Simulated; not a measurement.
# What PBE and CCSD(T) cost for C2H4AlCl

C2H4AlCl has 8 atoms, and is taken here as neutral and with spin multiplicity 1. A run at the CCSD(T)/def2-TZVPP level (202 basis functions) needed 72 s, on 2 threads of an Arm Neoverse V1. Every run below took under five minutes.

Neighbour distances include: Al–Cl 2.50 Å, C–Cl 1.84 Å, Al–C 1.94 Å, C–C 1.32 Å. Single points, run with an electronic-structure code. Settings: def2-TZVPP (202 functions). Hardware for each run: 2 threads of an Arm Neoverse V1.

| Method | Energy (hartree) | Correlation energy (hartree) | HOMO–LUMO gap (eV) | Wall time | Notes |
| --- | --- | --- | --- | --- | --- |
| PBE-D4 | −780.82885 | – | – | 2.8 s |  |
| r²SCAN-D4 | −781.15180 | – | – | 7.0 s |  |
| B3LYP-D4 | −781.31066 | – | – | 3.4 s |  |
| PBE0-D4 | −780.89525 | – | 7.10 | 4.0 s |  |
| ωB97M-V | −781.17661 | – | – | 12 s |  |
| CCSD(T) | −780.15528 | −0.66561 | – | 72 s | 12 frozen orbitals |

At the same numerical settings on the same kind of machine, r²SCAN-D4 took about 2.5 times as long as PBE-D4, ωB97M-V about 4.3 times and CCSD(T) about 26 times.

The CCSD(T) run was launched with `dft run in.yaml --threads 2 --pin off --events-out ev --progress --plain --max-ram 4352MiB`.

Each time is the wall time of a single run on a host shared with other jobs, which makes it rough. The times of the program are those of a development build of December 2026. Unless noted, its times include a search for a lower state from other starts. The results hold for the settings shown, and need not be converged.
